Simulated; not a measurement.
# The cost of calculations on C2H6BrClSi

C2H6BrClSi (SMILES ClCC[SiH2]Br) has 11 atoms, and is taken here as neutral and with spin multiplicity 1. A run at the r²SCAN-D4/def2-SVP level (126 basis functions) needed 4.8 s, on 2 threads of an Intel Xeon at 2.5 GHz (Skylake/Cascade Lake). Every run below took under ten seconds.

Neighbour distances include: Si–Br 2.22 Å, C–Cl 1.79 Å, Si–C 1.90 Å, C–C 1.52 Å. Single points, run with an electronic-structure code. Hardware for each run: 2 threads of an Intel Xeon at 2.5 GHz (Skylake/Cascade Lake).
- r²SCAN-D4 (def2-SVP, 126 functions; no search from other starts): 4.8 s; energy −3403.00378 hartree
- HF (STO-3G, 52 functions): 0.78 s; energy −3363.22497 hartree

No cost ratio is given, since the runs differ in settings.

The r²SCAN-D4/def2-SVP run was launched with `dft run input.yaml --threads 2 --pin off --max-ram 4350MiB --events-out events.jsonl --progress --plain --runs-dir runs`.

Times are wall-clock times, each measured once on a shared host, where other jobs can slow it. The times of the program are those of a development build of December 2026. Unless noted, its times include a search for a lower state from other starts. The results hold for the settings shown, and need not be converged.
